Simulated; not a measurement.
# AuAg5 at 2 levels of theory: results, times and hardware

The system is a crystal of composition AuAg5. A relaxation of cell and atoms at the r²SCAN level (6 atoms, 12×12×6 k mesh) finished in 2.5 min, on 1 thread of an Intel Xeon Platinum 8488C (Sapphire Rapids). Every run below took under five minutes.

Starting cell: 6 atoms, space group P-3m1, edges of 4.624, 4.624 and 5.663 Å, angles of 90°, 90° and 120°, 17.48 Å³ per atom. Relaxation of cell and atoms, computed with an electronic-structure code. Settings: plane waves to 500 eV with PAW; a 12×12×6 k mesh; no spin polarisation. r²SCAN took 2.5 min on 1 thread of an Intel Xeon Platinum 8488C (Sapphire Rapids). Result: relaxed volume 17.46 Å³/atom, no gap.

Starting cell: 6 atoms, space group P-3m1, edges of 4.565, 4.565 and 5.591 Å, angles of 90°, 90° and 120°, 16.82 Å³ per atom. Relaxation of cell and atoms, computed with an electronic-structure code. Settings: plane waves to 420 eV with PAW; a 12×12×6 k mesh; no spin polarisation. PBEsol took 2.2 min on 1 thread of an Intel Xeon Platinum 8259CL (Cascade Lake). Result: relaxed volume 16.80 Å³/atom, no gap.

The r²SCAN run was launched with `dft run input.yaml --threads 1 --pin off --max-ram 2560MiB --backend cpu --events-out ev --progress --plain --runs-dir out`.

Each time is the wall time of a single run on a host shared with other jobs, which makes it rough. The times of the program are those of a development build of December 2026. The results hold for the settings shown, and need not be converged.
